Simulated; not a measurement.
Timings for C3H7FSn: PBE and PBE0

C3H7FSn (SMILES F[CH]1C[CH2][SnH2]1) has 12 atoms, and is taken here as neutral and with spin multiplicity 1. A geometry optimisation at the PBE0-D4/def2-TZVP level (216 basis functions) took 75 s, on 4 threads of an Intel Xeon Platinum 8488C (Sapphire Rapids). Every run below took under five minutes.

Neighbour distances at the start include: Sn–C 2.21 to 2.24 Å, C–F 1.39 Å, C–C 1.55 Å, Sn–H 1.73 to 1.74 Å. Geometry optimisation, run with an electronic-structure code. Settings: def2-TZVP (216 functions); core potential. PBE0-D4 took 75 s on 4 threads of an Intel Xeon Platinum 8488C (Sapphire Rapids). Result: energy −432.47528 hartree, dipole 1.77 D.

Neighbour distances at the start include: Sn–C 2.14 to 2.15 Å, C–F 1.38 Å, C–C 1.50 to 1.63 Å, Sn–H 1.71 to 1.78 Å. Geometry optimisation, run with an electronic-structure code. Settings: def2-SVP (117 functions); core potential. PBE-D4 took 7.0 s on 4 threads of an Intel Xeon Platinum 8488C (Sapphire Rapids). Result: energy −432.18216 hartree, dipole 1.46 D.

The PBE0-D4/def2-TZVP run was launched with:
    dft run in.yaml --threads 4 --pin off --events-out ev --progress --plain --max-ram 10444MiB

Each time is the wall time of a single run on a shared host, where other jobs can slow it. The program was a development build of December 2026, and later builds may differ in speed. Unless noted, its times include a search for a lower state from other starts. The results hold for the settings shown, and need not be converged.
